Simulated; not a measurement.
The cost of calculations on WN2H2F2

WN2H2F2 (SMILES [NH]=[W](=[NH])([F])[F]) has 7 atoms, and is taken here as neutral and with spin multiplicity 3, which need not be its ground state. A run at the CCSD/def2-SVP level (98 basis functions) needed 5.7 min, on 1 thread of an Arm Neoverse V2. Every run below took under ten minutes.

Neighbour distances: W–F 1.87 Å, W–N 1.74 Å, N–H 1.01 Å. Single points, run with an electronic-structure code. Settings: def2-SVP (98 functions); unrestricted; core potential. Hardware for each run: 1 thread of an Arm Neoverse V2.

Method  Energy (hartree)  Correlation energy (hartree)  Wall time  Notes
PBE     −376.97828        –                             42 s
SVWN5   −374.99601        –                             23 s
HF      −375.05224        –                             50 s
MP2     −376.05121        −0.99897                      47 s       4 frozen orbitals
CCSD    −376.05071        −0.99848                      5.7 min    4 frozen orbitals

No ratio to PBE is drawn for MP2 or CCSD, because of different settings or searches for a lower state. MP2 gives 100 % of the correlation energy of CCSD. The T1 diagnostic reaches 0.046, so coupled cluster is less dependable here than usual.

Another geometry was used too. Neighbour distances: W–F 1.89 Å, W–N 1.76 Å, N–H 1.02 Å. Single points, run with an electronic-structure code. Settings: def2-TZVP (176 functions); unrestricted; no search from other starts; core potential. Hardware for each run: 4 threads of an Arm Neoverse V2.

Method     Energy (hartree)  Wall time  Notes
PBE-D4     −377.38824        3.3 s      started from an earlier run
r²SCAN-D4  −377.54828        8.5 s      started from an earlier run
PBE0-D4    −377.31335        6.0 s

No ratio to PBE-D4 is drawn for r²SCAN-D4 or PBE0-D4, because of different settings or a start from an earlier run.

The CCSD/def2-SVP run was launched with:
    dft run run.yaml --threads 1 --pin off --max-ram 2610MiB --events-out events.jsonl --progress --plain --runs-dir runs

Times are wall-clock times, each measured once on a shared host, where other jobs can slow it. The program was a development build of December 2026, and later builds may differ in speed. Unless noted, its times include a search for a lower state from other starts. Results belong to these settings; their convergence is not shown here.
